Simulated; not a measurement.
# What r²SCAN and CCSD(T) cost for C3H6AgB

C3H6AgB has 11 atoms, and is taken here as neutral and with spin multiplicity 1. A run at the CCSD(T)/def2-SVP level (117 basis functions) finished in 36 s, on 2 threads of an Arm Neoverse V1.

Neighbour distances include: Ag–C 2.22 Å, Ag–B 2.34 Å, C–C 1.32 to 1.50 Å, B–C 1.48 Å. Single points, run with an electronic-structure code. Settings: core potential. Hardware for each run: 2 threads of an Arm Neoverse V1.

| Method | Basis | Energy (hartree) | Correlation energy (hartree) | Wall time | Notes |
| --- | --- | --- | --- | --- | --- |
| MP2 | def2-TZVPP (264 functions) | −289.18001 | −1.29717 | 9.0 s | 4 frozen orbitals |
| CCSD(T) | def2-SVP (117 functions) | −288.60575 | −0.91197 | 36 s | 4 frozen orbitals |

No ratio is drawn from the two times, since the runs differ in settings.

Another geometry was used too. Neighbour distances include: Ag–C 2.18 Å, Ag–B 2.31 Å, C–C 1.31 to 1.50 Å, B–C 1.49 Å. Single point, run with an electronic-structure code. Settings: def2-SVP (117 functions); no search from other starts; core potential. r²SCAN-D4 took 2.9 s on 2 threads of an Arm Neoverse V1. Result: energy −289.53624 hartree.

The CCSD(T)/def2-SVP run was launched with `dft run input.yaml --threads 2 --pin off --max-ram 4350MiB --events-out events.jsonl --progress --plain --runs-dir runs`.

Times are wall-clock times, each measured once on a host shared with other jobs, which makes it rough. The program was a development build of December 2026, and later builds may differ in speed. Unless noted, its times include a search for a lower state from other starts. The results hold for the settings shown, and need not be converged.
